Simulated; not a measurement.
# Cd4TeO3 at 2 levels of theory: results, times and hardware

The system is a crystal of composition Cd4TeO3. A run at the r²SCAN level (8 atoms, 6×6×6 k mesh) needed 24 s, on 2 threads of an Arm Neoverse V2. Every run below took under a minute.

Cell: 8 atoms, space group I-42m, edges of 6.280 Å, angles of 126.5°, 126.5° and 79.1°, 19.37 Å³ per atom. Single points with forces and stress, run with an electronic-structure code. Settings: a 6×6×6 k mesh; no spin polarisation. Hardware for each run: 2 threads of an Arm Neoverse V2.
- PBE (plane waves to 420 eV with PAW; also bands on a path): 17 s; gap 0.05 eV, pressure 2.8 GPa, largest force 0.048 eV/Å
- r²SCAN (plane waves to 500 eV with PAW): 24 s; gap 0.09 eV, pressure 0.0 GPa, largest force 0.001 eV/Å

No cost ratio is given, since the runs differ in settings.

The r²SCAN run was launched with `dft run input.yaml --threads 2 --pin off --max-ram 3686MiB --backend cpu --events-out ev --progress --plain --runs-dir out`.

Times are wall-clock times, each measured once on a host shared with other jobs, which makes it rough. The program was a development build of December 2026, and later builds may differ in speed. Gaps are read on the k mesh, which can miss the band edges. The results hold for the settings shown, and need not be converged.
